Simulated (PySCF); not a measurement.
# The cost of calculations on CEuO

CEuO has 3 atoms, and is taken here with a charge of +3 and with spin multiplicity 1. A run at the CAM-B3LYP level (61 basis functions) took 1.8 s in PySCF, on 2 threads of an Arm Neoverse V1, building on an earlier run. Every run below took under ten seconds.

Neighbour distances: Eu–C 2.61 Å, C–O 1.11 Å. Single points with forces, run with PySCF 2.14.0. Settings: Eu lcecp-1-SVP with ECP52, C def2-SVP, O def2-SVP (61 functions); density fitting; 6 f electrons in the core, outside the multiplicity; started from an earlier run. Each one ran with 2 threads of an Arm Neoverse V1.
- revPBE: 1.5 s; energy −147.15258 hartree, HOMO–LUMO gap 4.70 eV
- CAM-B3LYP: 1.8 s; energy −147.05587 hartree, HOMO–LUMO gap 9.95 eV

No cost ratio is given, because of a start from an earlier run.

The CAM-B3LYP run was launched with `OMP_NUM_THREADS=2 python run.py`.

Each time is the wall time of a single run on a host shared with other jobs, which makes it rough. The results hold for the settings shown, and need not be converged.
